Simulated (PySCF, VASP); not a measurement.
# What G₀W₀@PBE0 cost for CH2F2

The system is CH2F2 in a periodic box. A run at the G₀W₀@PBE0 level (5 atoms, 1×1×1 k mesh) finished in 8.8 s in PySCF, on 2 threads of an Arm Neoverse V1, building on an earlier run.

Cell: 5 atoms, edges of 12.000, 11.000 and 11.000 Å, angles of 90°. Single points, computed with PySCF 2.14.0. Settings: Gaussian basis cc-pvdz (all-electron); a 1×1×1 k mesh; no spin polarisation; integrals read from an earlier run. Each run used 2 threads of an Arm Neoverse V1.

| Method | Gap (eV) | Correlation energy (eV/atom) | Wall time | Notes |
| --- | --- | --- | --- | --- |
| RPA@PBE | – | −4.180 | 9.8 s | 3 frozen bands; time includes a second solve with a finite-size correction |
| G₀W₀@PBE0 | 16.96 | – | 8.8 s | 3 frozen bands |

No cost ratio is given, because of a start from an earlier run. The 16.96 eV of G₀W₀@PBE0 is a quasiparticle gap; its starting point has 11.82 eV.

The cell is the same as above. Single points with forces and stress, run with VASP 6.6.1. Settings: a 1×1×1 k mesh; no spin polarisation. Hardware for each run: 1 MPI rank on an AMD EPYC 9R45 (Zen 5).

| Method | Basis | Gap (eV) | Largest force (eV/Å) | Notes |
| --- | --- | --- | --- | --- |
| PBE | PAW (C, F, H), 520 eV | 7.56 | 1.181 |  |
| PBE0 | PAW (C_s, F_s, H_s), 400 eV | 9.69 | 1.685 | PRECFOCK = Fast |

The forces show that the atoms are well away from equilibrium.

The G₀W₀@PBE0 run was launched with `OMP_NUM_THREADS=2 python -u run.py > log`.

Times are wall-clock times, each measured once on a host shared with other jobs, which makes it rough. Gaps lie between the cell's highest filled and lowest empty level on the k mesh. The results hold for the settings shown, and need not be converged.
